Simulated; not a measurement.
# Timings for Al4N3: PBE and r²SCAN

The system is a crystal of composition Al4N3. A run at the r²SCAN level (7 atoms, 12×12×12 k mesh) took 39 s, on 1 thread of an Intel Xeon at 2.7 GHz. Every run below took under five minutes.

Cell: 7 atoms, space group R-3m, edges of 9.330 Å, angles of 17.9°, 9.56 Å³ per atom. Single points with forces and stress, run with an electronic-structure code. Settings: a 12×12×12 k mesh; no spin polarisation. Each one ran with 1 thread of an Intel Xeon at 2.7 GHz.

| Method | Basis | Gap (eV) | Pressure (GPa) | Largest force (eV/Å) | Wall time | Notes |
| --- | --- | --- | --- | --- | --- | --- |
| PBE | PAW, 420 eV | none | 0.0 | 0.004 | 2.9 min | also bands on a path, DOS, Bader charges, populations and fields on a grid |
| r²SCAN | PAW, 500 eV | none | −5.5 | 0.210 | 39 s |  |

No ratio is drawn from the two times, since the runs differ in settings.

The r²SCAN run was launched with `dft run input.yaml --threads 1 --pin off --max-ram 2560MiB --backend cpu --events-out ev --progress --plain --runs-dir out`.

Each time is the wall time of a single run on a host shared with other jobs, which makes it rough. The times of the program are those of a development build of December 2026. Results belong to these settings; their convergence is not shown here.
